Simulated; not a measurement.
What PBE and CCSD(T) cost for C2H4OSi

C2H4OSi has 8 atoms, and is taken here as neutral and with spin multiplicity 1. A run at the CCSD(T)/def2-TZVPP level (191 basis functions) needed 36 s, on 2 threads of an Intel Xeon Platinum 8259CL (Cascade Lake).

Neighbour distances: Si–O 1.63 Å, Si–C 1.68 to 1.79 Å, C–O 1.51 Å, C–H 1.08 to 1.09 Å. Single points, computed with an electronic-structure code. Settings: def2-TZVPP (191 functions). Each run used 2 threads of an Intel Xeon Platinum 8259CL (Cascade Lake).

Method     Energy (hartree)  Correlation energy (hartree)  HOMO–LUMO gap (eV)  Wall time  Notes
PBE-D4     −443.00207        –                             –                   1.9 s
r²SCAN-D4  −443.21745        –                             –                   4.1 s
B3LYP-D4   −443.35804        –                             –                   2.9 s
PBE0-D4    −443.03065        –                             5.93                3.4 s
ωB97M-V    −443.24790        –                             –                   7.0 s
CCSD(T)    −442.57544        −0.73618                      –                   36 s       8 frozen orbitals

With matching settings and hardware, r²SCAN-D4 took about 2.1 times as long as PBE-D4, ωB97M-V about 3.6 times and CCSD(T) about 18 times.

The CCSD(T) run was launched with:
    dft run in.yaml --threads 2 --pin off --events-out ev --progress --plain --max-ram 4352MiB

Times are wall-clock times, each measured once on a host shared with other jobs, which makes it rough. The program was a development build of December 2026, and later builds may differ in speed. Unless noted, its times include a search for a lower state from other starts. Results belong to these settings; their convergence is not shown here.
